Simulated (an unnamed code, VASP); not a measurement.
# How long does HSE06 take for MgTlF3?

The system is a crystal of composition MgTlF3. A run at the HSE06 level (5 atoms, 4×4×4 k mesh) finished in 31 s in the unnamed code, on 4 threads of an Arm Neoverse N1.

Cell: 5 atoms, space group Pm-3m, edges of 4.080 Å, angles of 90°, 13.58 Å³ per atom. Single points with forces and stress, run with the unnamed code. Settings: no spin polarisation.
- PBE (plane waves to 420 eV with PAW; 6×6×6 mesh; also bands on a path): 4.7 s on 2 threads of an Arm Neoverse V2; gap 4.18 eV, pressure 3.9 GPa
- PBEsol (plane waves to 420 eV with PAW; 4×4×4 mesh): 1.8 s on 4 threads of an Arm Neoverse N1; gap 4.05 eV, pressure −0.2 GPa
- r²SCAN (plane waves to 500 eV with PAW; 6×6×6 mesh): 7.9 s on 2 threads of an Arm Neoverse V2; gap 4.65 eV, pressure 0.0 GPa
- HSE06 (plane waves to 420 eV with PAW; 4×4×4 mesh): 31 s on 4 threads of an Arm Neoverse N1; gap 5.24 eV, pressure 1.7 GPa
- PBE0 (plane waves to 420 eV with PAW; 4×4×4 mesh; also bands on a path and fields on a grid): 35 s on 4 threads of an Arm Neoverse V1; gap 5.94 eV, pressure 1.6 GPa

At the same numerical settings on the same kind of machine, HSE06 took about 17 times as long as PBEsol. No ratio to PBEsol is drawn for r²SCAN or PBE0, since the runs differ in hardware and settings. The gap is 1.19 eV wider with HSE06 than with PBEsol.

Starting cell: 5 atoms, space group Pm-3m, edges of 4.149 Å, angles of 90°, 14.28 Å³ per atom. Relaxation of cell and atoms, computed with VASP 6.6.1. Settings: plane waves to 660 eV with PAW (F, Mg, Tl_d); a 6×6×6 k mesh; no spin polarisation; r²SCAN with 1 MPI rank on an AMD EPYC (Zen 5). Result: relaxed volume 13.46 Å³/atom, gap 4.64 eV.

r²SCAN includes a first relaxation with PBE.

The HSE06 run was launched with `dft run input.yaml --threads 4 --pin off --max-ram 4608MiB --backend cpu --events-out ev --progress --plain --runs-dir out`.

Times are wall-clock times, each measured once on a host shared with other jobs, which makes it rough. The unnamed code was a development build of December 2026, and later builds may differ in speed. Gaps are read on the k mesh, which can miss the band edges. Results belong to these settings; their convergence is not shown here.
